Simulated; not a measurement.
Timings for SnNH3O: r²SCAN and CAM-B3LYP

SnNH3O (SMILES [NH2][Sn][OH]) has 6 atoms, and is taken here as neutral and with spin multiplicity 3, which need not be its ground state. A run at the CAM-B3LYP/STO-3G level (40 basis functions) needed 2.0 s, on 4 threads of an Arm Neoverse V2. Every run below took under ten seconds.

Neighbour distances: Sn–O 1.98 Å, Sn–N 2.02 Å, O–H 0.96 Å, N–H 1.01 Å. Single point, run with an electronic-structure code. Settings: STO-3G (40 functions); unrestricted. CAM-B3LYP took 2.0 s on 4 threads of an Arm Neoverse V2. Result: energy −6095.30641 hartree.

Another geometry was used too. Neighbour distances: Sn–O 2.03 Å, Sn–N 2.06 Å, O–H 0.95 Å, N–H 1.01 Å. Single point, computed with an electronic-structure code. Settings: def2-SVP (69 functions); unrestricted; no search from other starts; core potential. r²SCAN-D4 took 1.9 s on 2 threads of an Arm Neoverse V2. Result: energy −345.88780 hartree.

The CAM-B3LYP/STO-3G run was launched with:
    dft run in.yaml --threads 4 --pin off --events-out ev --progress --plain --max-ram 10444MiB

Each time is the wall time of a single run on a shared host, where other jobs can slow it. The times of the program are those of a development build of December 2026. Unless noted, its times include a search for a lower state from other starts. The results hold for the settings shown, and need not be converged.
